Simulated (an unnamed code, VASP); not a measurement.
How long does PBE0 take for CuSi32?

The system is a supercell of composition CuSi32 with a charge of +1 per cell. A run at the PBE0 level (33 atoms, 1×1×1 k mesh) finished in 6.7 min in VASP, with 1 MPI rank on an Intel Xeon.

Cell: 33 atoms, edges of 9.474 Å, angles of 109.5°, 19.84 Å³ per atom. Single points with forces, run with the unnamed code. Settings: no spin polarisation. Hardware for each run: one NVIDIA H100 GPU and 2 threads of an AMD EPYC 7R13 (Zen 3).

Method  Basis                         k mesh         Gap (eV)  Largest force (eV/Å)
LDA     PAW (an earlier set), 420 eV  1×1×1 shifted  1.17      0.167
PBE     PAW (an earlier set), 420 eV  2×2×2 shifted  1.13      0.019
r²SCAN  PAW (an earlier set), 500 eV  1×1×1 shifted  1.50      0.076

No ratio to PBE is drawn for r²SCAN, since the runs differ in settings.

Cell: 33 atoms, edges of 9.474 Å, angles of 109.5°, 19.84 Å³ per atom. Its atoms' positions may differ from those above. Single points with forces and stress, run with VASP 6.6.1. Settings: plane waves to 520 eV with PAW (Cu, Si); a 1×1×1 k mesh; no spin polarisation. Each one ran with 1 MPI rank on an Intel Xeon.

Method  Largest force (eV/Å)  Wall time  Notes
PBE     0.024                 3.6 min
PBE0    0.200                 6.7 min    PRECFOCK = Fast

On like hardware and at like settings, PBE0 took about 1.9 times as long as PBE. The time of PBE0 includes a first step with PBE, which took 3.0 min.

Each step of the PBE0 run was launched with:
    mpirun -np 1 vasp_gam > vasp.out

Each time is the wall time of a single run on a host shared with other jobs, which makes it rough. Gaps lie between the cell's highest filled and lowest empty level on the k mesh. The 1×1×1 mesh is coarse, and a denser one would cost more. Results belong to these settings; their convergence is not shown here.
